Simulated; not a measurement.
# How long does CCSD(T) take for CH9OPSi3?

CH9OPSi3 (SMILES [SiH3]C1O[SiH2]P[SiH2]1) has 15 atoms, and is taken here as neutral and with spin multiplicity 1. A run at the CCSD(T)/def2-SVP level (145 basis functions) took 19 s, on 4 threads of an Arm Neoverse V1. Every run below took under a minute.

Neighbour distances include: Si–P 2.29 Å, Si–O 1.69 Å, Si–C 1.91 to 1.94 Å, C–O 1.44 Å. Single points, computed with an electronic-structure code. Hardware for each run: 4 threads of an Arm Neoverse V1.
- PBE0 (def2-SVPD, 211 functions; also forces): 7.2 s; energy −1327.53033 hartree, HOMO–LUMO gap 6.96 eV, dipole 0.41 D
- MP2 (def2-TZVPP, 356 functions; 22 frozen orbitals): 9.9 s; energy −1326.56406 hartree, correlation energy −0.92701 hartree
- CCSD(T) (def2-SVP, 145 functions; 22 frozen orbitals): 19 s; energy −1325.91101 hartree, correlation energy −0.84168 hartree

No ratio to PBE0/def2-SVPD is drawn for MP2/def2-TZVPP or CCSD(T)/def2-SVP, since the runs differ in settings.

Another geometry was used too. Neighbour distances include: Si–P 2.23 to 2.25 Å, Si–O 1.62 Å, Si–C 1.91 to 1.93 Å, C–O 1.43 Å. Single point, run with an electronic-structure code. Settings: def2-SVP (145 functions); no search from other starts. r²SCAN-D4 took 2.0 s on 4 threads of an Arm Neoverse V1. Result: energy −1327.96595 hartree.

The CCSD(T)/def2-SVP run was launched with `dft run input.yaml --threads 4 --pin off --max-ram 7830MiB --events-out events.jsonl --progress --plain --runs-dir runs`.

Each time is the wall time of a single run on a shared host, where other jobs can slow it. The program was a development build of December 2026, and later builds may differ in speed. Unless noted, its times include a search for a lower state from other starts. The results hold for the settings shown, and need not be converged.
